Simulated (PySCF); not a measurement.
# C4H9NSi at 2 levels of theory: results, times and hardware

C4H9NSi (SMILES C=C(C)C=N[SiH3]) has 15 atoms, and is taken here as neutral and with spin multiplicity 1. An NMR calculation at the PBE0/pcSseg-1 level (154 basis functions) took 16 s in PySCF, on 1 thread of an Arm Neoverse V2. Every run below took under a minute.

Neighbour distances include: Si–N 1.71 Å, C–N 1.26 Å, C–C 1.33 to 1.49 Å, Si–H 1.46 to 1.47 Å. NMR calculations with field gradients, computed with PySCF 2.14.0 (with in-house routines). Settings: density fitting. Each one ran with 1 thread of an Arm Neoverse V2.

| Method | Basis | Mean C shielding (ppm) | Mean H shielding (ppm) | HOMO–LUMO gap (eV) | Wall time | Notes |
| --- | --- | --- | --- | --- | --- | --- |
| HSE06 | pcseg-1 (133 functions) | 72.9 | 27.07 | 4.85 | 19 s | continuum solvent, methanol; also a triplet excitation |
| PBE0 | pcSseg-1 (154 functions) | 64.5 | 27.04 | 5.54 | 16 s |  |

No cost ratio is given, since the runs differ in settings.

Times are wall-clock times, each measured once on a shared host, where other jobs can slow it. The results hold for the settings shown, and need not be converged.
